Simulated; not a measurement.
CH7GaSZn at 2 levels of theory: results, times and hardware

CH7GaSZn has 11 atoms, and is taken here as neutral and with spin multiplicity 3, which need not be its ground state. A run at the PBE0/def2-TZVPD level (251 basis functions) needed 2.4 min, on 2 threads of an Arm Neoverse V1. Every run below took under five minutes.

Neighbour distances include: Zn–Ga 2.75 Å, Ga–S 2.43 Å, Zn–S 2.40 Å, Ga–C 1.96 Å. Single point, computed with an electronic-structure code. Settings: def2-TZVPD (251 functions); unrestricted. PBE0 took 2.4 min on 2 threads of an Arm Neoverse V1. Result: energy −4143.92589 hartree.

Another geometry was used too. Neighbour distances include: Zn–Ga 2.72 Å, Ga–S 2.43 Å, Zn–S 2.40 Å, Ga–C 1.96 Å. Single point, computed with an electronic-structure code. Settings: def2-SVP (130 functions); unrestricted; no search from other starts. r²SCAN-D4 took 9.9 s on 2 threads of an Arm Neoverse V1. Result: energy −4143.84914 hartree.

The PBE0/def2-TZVPD run was launched with:
    dft run input.yaml --threads 2 --pin off --max-ram 4350MiB --events-out events.jsonl --progress --plain --runs-dir runs

Times are wall-clock times, each measured once on a host shared with other jobs, which makes it rough. The program was a development build of December 2026, and later builds may differ in speed. Unless noted, its times include a search for a lower state from other starts. Results belong to these settings; their convergence is not shown here.
